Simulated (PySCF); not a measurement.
# How long does PBE0 take for C6H8FO2?

C6H8FO2 (SMILES C=CC(CF)CC(=O)[O-]) has 17 atoms, and is taken here with a charge of −1 and with spin multiplicity 1. An NMR calculation at the PBE0/pcSseg-1 level (193 basis functions) finished in 29 s in PySCF, on 1 thread of an Arm Neoverse V2.

Neighbour distances: C–F 1.39 Å, C–O 1.24 Å, C–C 1.32 to 1.60 Å, C–H 1.08 to 1.10 Å. NMR calculations, run with PySCF 2.14.0 (with in-house routines). Settings: density fitting. Each run used 1 thread of an Arm Neoverse V2.

| Method | Basis | Mean C shielding (ppm) | Mean H shielding (ppm) | HOMO–LUMO gap (eV) | Wall time | Notes |
| --- | --- | --- | --- | --- | --- | --- |
| B97-D | STO-3G (53 functions) | 157.9 | 30.28 | 0.86 | 5.2 s | continuum solvent, dichloromethane |
| PBE0 | pcSseg-1 (193 functions) | 81.0 | 27.49 | 5.47 | 29 s | also field gradients and fields on a grid |

No ratio is drawn from the two times, since the runs differ in settings.

Each time is the wall time of a single run on a host shared with other jobs, which makes it rough. Results belong to these settings; their convergence is not shown here.
